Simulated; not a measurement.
# Timings for Si2NH6O3Cl: PBE, CCSD(T) and more

Si2NH6O3Cl (SMILES O[SiH](O)N[SiH](O)Cl) has 13 atoms, and is taken here as neutral and with spin multiplicity 1. A run at the CCSD(T)/def2-TZVPP level (334 basis functions) finished in 14 s, on one NVIDIA H100 GPU and 2 threads of an AMD EPYC 7R13 (Zen 3). Every run below took under a minute.

Neighbour distances include: Si–Cl 2.06 Å, Si–O 1.62 to 1.65 Å, Si–N 1.71 to 1.72 Å, Si–H 1.47 to 1.48 Å. Single points, computed with an electronic-structure code. Each one ran with one NVIDIA H100 GPU and 2 threads of an AMD EPYC 7R13 (Zen 3).

| Method | Basis | Energy (hartree) | Correlation energy (hartree) | HOMO–LUMO gap (eV) | Dipole (D) | Wall time | Notes |
| --- | --- | --- | --- | --- | --- | --- | --- |
| PBE-D4 | def2-TZVPP (334 functions) | −1322.88469 | – | 6.45 | 3.59 | 2.4 s | also forces |
| r²SCAN-D4 | def2-TZVPP (334 functions) | −1323.45994 | – | 7.43 | 3.68 | 2.6 s | also forces |
| B3LYP-D4 | def2-TZVPP (334 functions) | −1323.75046 | – | 8.16 | 3.71 | 3.7 s | also forces |
| PBE0-D4 | def2-TZVPP (334 functions) | −1322.98398 | – | 8.79 | – | 2.1 s |  |
| ωB97X-V | def2-TZVPP (334 functions) | −1323.42075 | – | 13.15 | – | 6.5 s |  |
| B2PLYP | def2-TZVPP (334 functions) | −1323.12366 | – | – | – | 4.4 s | 19 frozen orbitals |
| MP2 | def2-QZVPP (618 functions) | −1321.88020 | −1.46771 | – | – | 6.0 s | 19 frozen orbitals |
| CCSD(T) | def2-TZVPP (334 functions) | −1321.81467 | −1.44788 | – | – | 14 s | 19 frozen orbitals |

No ratio to PBE-D4/def2-TZVPP is drawn for the higher levels, because of different settings or a GPU on a shared host.

The CCSD(T)/def2-TZVPP run was launched with `dft run in.yaml --threads 2 --pin off --events-out ev --progress --plain --max-ram 22528MiB --backend cuda --devices 0, --max-vram 18GiB`.

Each time is the wall time of a single run on a host shared with other jobs, which makes it rough. Other jobs may have used the GPU too. The times of the program are those of a development build of December 2026. Unless noted, its times include a search for a lower state from other starts. The results hold for the settings shown, and need not be converged.
